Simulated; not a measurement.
# What HF and r²SCAN cost for CH5N2O

CH5N2O (SMILES N.[H]N=C[O-]) has 9 atoms, and is taken here with a charge of −1 and with spin multiplicity 1. A run at the r²SCAN-D4/def2-SVPD level (123 basis functions) finished in 2.0 s, on 2 threads of an Arm Neoverse V1. Every run below took under ten seconds.

Neighbour distances: C–O 1.24 Å, C–N 1.30 Å, N–H 1.02 to 1.05 Å, C–H 1.13 Å. No bond of normal length joins CH2NO and NH3, which come within 1.75 Å. Single points, computed with an electronic-structure code. Hardware for each run: 2 threads of an Arm Neoverse V1.
- r²SCAN-D4 (def2-SVPD, 123 functions; no search from other starts): 2.0 s; energy −225.60423 hartree
- HF (STO-3G, 25 functions): 0.10 s; energy −221.40522 hartree

No cost ratio is given, since the runs differ in settings.

The r²SCAN-D4/def2-SVPD run was launched with `dft run input.yaml --threads 2 --pin off --max-ram 4350MiB --events-out events.jsonl --progress --plain --runs-dir runs`.

Each time is the wall time of a single run on a host shared with other jobs, which makes it rough. The times of the program are those of a development build of December 2026. Unless noted, its times include a search for a lower state from other starts. Results belong to these settings; their convergence is not shown here.
